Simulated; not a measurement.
What PBE and HSE06 cost for Pb2O2Cl

The system is a crystal of composition Pb2O2Cl. A run at the HSE06 level (5 atoms, 6×6×6 k mesh) took 87 s, on 4 threads of an Arm Neoverse V1. Every run below took under five minutes.

Starting cell: 5 atoms, space group I4/mmm, edges of 7.064 Å, angles of 147.9°, 147.9° and 46.1°, 19.87 Å³ per atom. Relaxations of cell and atoms, run with an electronic-structure code. Settings: no spin polarisation.

Method      Basis        k mesh    Relaxed volume (Å³/atom)  Gap (eV)  Wall time  Hardware
PBE-D3(BJ)  PAW, 420 eV  8×8×8     19.77                     none      27 s       2 threads, Intel Xeon Platinum 8375C (Ice Lake)
PBEsol      PAW, 420 eV  8×8×8     19.30                     none      37 s       1 thread, AMD EPYC 7R43 (Zen 3)
r²SCAN      PAW, 500 eV  10×10×10  19.68                     none      61 s       2 threads, Intel Xeon 6975P-C (Granite Rapids)

No ratio to PBE-D3(BJ) is drawn for r²SCAN, since the runs differ in hardware and settings.

Another cell: 5 atoms, space group I4/mmm, edges of 6.880 Å, angles of 146.4°, 146.4° and 48.3°, 19.87 Å³ per atom. Single points with forces, stress and populations, computed with an electronic-structure code. Settings: plane waves to 420 eV with PAW; a 6×6×6 k mesh; no spin polarisation. Each run used 4 threads of an Arm Neoverse V1.

Method  Gap (eV)  Pressure (GPa)  Largest force (eV/Å)  Wall time  Notes
PBE     none      1.5             0.045                 2.4 s      also fields on a grid
HSE06   none      −2.0            0.466                 87 s       also DOS

No ratio is drawn from the two times, since the runs differ in settings.

The HSE06 run was launched with:
    dft run input.yaml --threads 4 --pin off --max-ram 8192MiB --backend cpu --events-out ev --progress --plain --runs-dir out

Times are wall-clock times, each measured once on a shared host, where other jobs can slow it. The times of the program are those of a development build of December 2026. The results hold for the settings shown, and need not be converged.
